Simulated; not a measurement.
# The cost of calculations on Cd3ZnO4

The system is a crystal of composition Cd3ZnO4. A run at the HSE06 level (8 atoms, 8×6×8 k mesh) needed 26 min, on 4 threads of an Intel Xeon at 2.7 GHz.

Cell: 8 atoms, space group Cm, edges of 3.482, 6.087 and 6.609 Å, angles of 117°, 105.3° and 90°, 14.90 Å³ per atom. Single points with forces, stress, bands on a path and fields on a grid, computed with an electronic-structure code. Settings: plane waves to 420 eV with PAW; no spin polarisation.
- PBEsol (10×8×10 mesh; also DOS): 3.9 min on 4 threads of an AMD EPYC (Zen 3); no gap, pressure 0.0 GPa, largest force 0.000 eV/Å
- HSE06 (8×6×8 mesh): 26 min on 4 threads of an Intel Xeon at 2.7 GHz; gap 1.26 eV, pressure 1.6 GPa, largest force 0.162 eV/Å

No cost ratio is given, since the runs differ in hardware and settings.

The HSE06 run was launched with `dft run input.yaml --threads 4 --pin off --max-ram 10240MiB --backend cpu --events-out ev --progress --plain --runs-dir out`.

Times are wall-clock times, each measured once on a shared host, where other jobs can slow it. The times of the program are those of a development build of December 2026. Gaps are read on the k mesh, which can miss the band edges. Results belong to these settings; their convergence is not shown here.
